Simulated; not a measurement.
# C2H2N at 2 levels of theory: results, times and hardware

C2H2N (SMILES [C-]1=NC1) has 5 atoms, and is taken here with a charge of −1 and with spin multiplicity 1. A run at the r²SCAN-D4/def2-SVPD level (76 basis functions) took 2.2 s, on 1 thread of an Intel Xeon at 2.5 GHz (Skylake/Cascade Lake). Every run below took under ten seconds.

Neighbour distances: C–N 1.31 to 1.45 Å, C–C 1.51 Å, C–H 1.11 Å. Single points, run with an electronic-structure code. Hardware for each run: 1 thread of an Intel Xeon at 2.5 GHz (Skylake/Cascade Lake).

| Method | Basis | Energy (hartree) | Wall time | Notes |
| --- | --- | --- | --- | --- |
| r²SCAN-D4 | def2-SVPD (76 functions) | −131.89746 | 2.2 s | no search from other starts |
| HF | STO-3G (17 functions) | −129.43161 | 0.20 s |  |

No ratio is drawn from the two times, since the runs differ in settings.

The r²SCAN-D4/def2-SVPD run was launched with `dft run input.yaml --threads 1 --pin off --max-ram 2610MiB --events-out events.jsonl --progress --plain --runs-dir runs`.

Times are wall-clock times, each measured once on a host shared with other jobs, which makes it rough. The program was a development build of December 2026, and later builds may differ in speed. Unless noted, its times include a search for a lower state from other starts. Results belong to these settings; their convergence is not shown here.
